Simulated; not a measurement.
# How long does RPA@HF take for C3H4Si?

C3H4Si has 8 atoms, and is taken here as neutral and with spin multiplicity 3, which need not be its ground state. A run at the RPA@HF/def2-mTZVPP level (104 basis functions) finished in 8.5 s, on 2 threads of an AMD EPYC 9B14. Every run below took under ten seconds.

Neighbour distances: Si–C 1.90 to 1.91 Å, C–C 1.32 Å, Si–H 1.48 Å, C–H 1.08 Å. Single points, run with an electronic-structure code. Settings: restricted open-shell. Hardware for each run: 2 threads of an AMD EPYC 9B14.

| Method | Basis | Energy (hartree) | Correlation energy (hartree) | Dipole (D) | Wall time | Notes |
| --- | --- | --- | --- | --- | --- | --- |
| r²SCAN50-D3(BJ)-ATM | STO-3G (28 functions) | −401.03549 | – | 1.62 | 8.0 s | also forces |
| RPA@HF | def2-mTZVPP (104 functions) | −405.22403 | −0.56930 | – | 8.5 s | 8 frozen orbitals |

No cost ratio is given, since the runs differ in settings.

The RPA@HF/def2-mTZVPP run was launched with `dft run in.yaml --threads 2 --pin off --events-out ev --progress --plain --max-ram 4352MiB`.

Times are wall-clock times, each measured once on a host shared with other jobs, which makes it rough. The times of the program are those of a development build of December 2026. Unless noted, its times include a search for a lower state from other starts. The results hold for the settings shown, and need not be converged.
